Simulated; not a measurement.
# C2H9AlOSi at 8 levels of theory: results, times and hardware

C2H9AlOSi (SMILES CO[SiH2][AlH][CH3]) has 14 atoms, and is taken here as neutral and with spin multiplicity 1. A run at the CCSD(T)/def2-TZVPP level (303 basis functions) took 17 min, on 4 threads of an Arm Neoverse V1.

Neighbour distances include: Al–Si 2.48 Å, Si–O 1.66 Å, Al–C 1.96 Å, C–O 1.40 Å. Single points, computed with an electronic-structure code. Each run used 4 threads of an Arm Neoverse V1.

| Method | Basis | Energy (hartree) | Correlation energy (hartree) | HOMO–LUMO gap (eV) | Dipole (D) | Wall time | Notes |
| --- | --- | --- | --- | --- | --- | --- | --- |
| PBE-D4 | def2-TZVPP (303 functions) | −688.38661 | – | 3.25 | 1.61 | 4.0 s | also forces |
| r²SCAN-D4 | def2-TZVPP (303 functions) | −688.72640 | – | 3.74 | 1.64 | 7.0 s | also forces |
| PBE0-D4 | def2-TZVPP (303 functions) | −688.45601 | – | 5.17 | – | 4.8 s |  |
| ωB97M-V | def2-TZVPP (303 functions) | −688.74679 | – | 8.82 | 1.66 | 18 s | also forces |
| ωB97X-V | def2-TZVPP (303 functions) | −688.73595 | – | 9.31 | – | 12 s |  |
| B2PLYP | def2-TZVPP (303 functions) | −688.50065 | – | – | – | 8.5 s | 13 frozen orbitals |
| MP2 | def2-QZVPP (581 functions) | −687.66603 | −0.85073 | – | – | 40 s | 13 frozen orbitals |
| CCSD(T) | def2-TZVPP (303 functions) | −687.67696 | −0.88555 | – | – | 17 min | 13 frozen orbitals |

With matching settings and hardware, r²SCAN-D4/def2-TZVPP took about 1.8 times as long as PBE-D4/def2-TZVPP, and ωB97M-V/def2-TZVPP about 4.5 times. No ratio to PBE-D4/def2-TZVPP is drawn for the other higher levels, since the runs differ in settings.

The CCSD(T)/def2-TZVPP run was launched with `dft run in.yaml --threads 4 --pin off --events-out ev --progress --plain --max-ram 10444MiB`.

Each time is the wall time of a single run on a shared host, where other jobs can slow it. The program was a development build of December 2026, and later builds may differ in speed. Unless noted, its times include a search for a lower state from other starts. The results hold for the settings shown, and need not be converged.
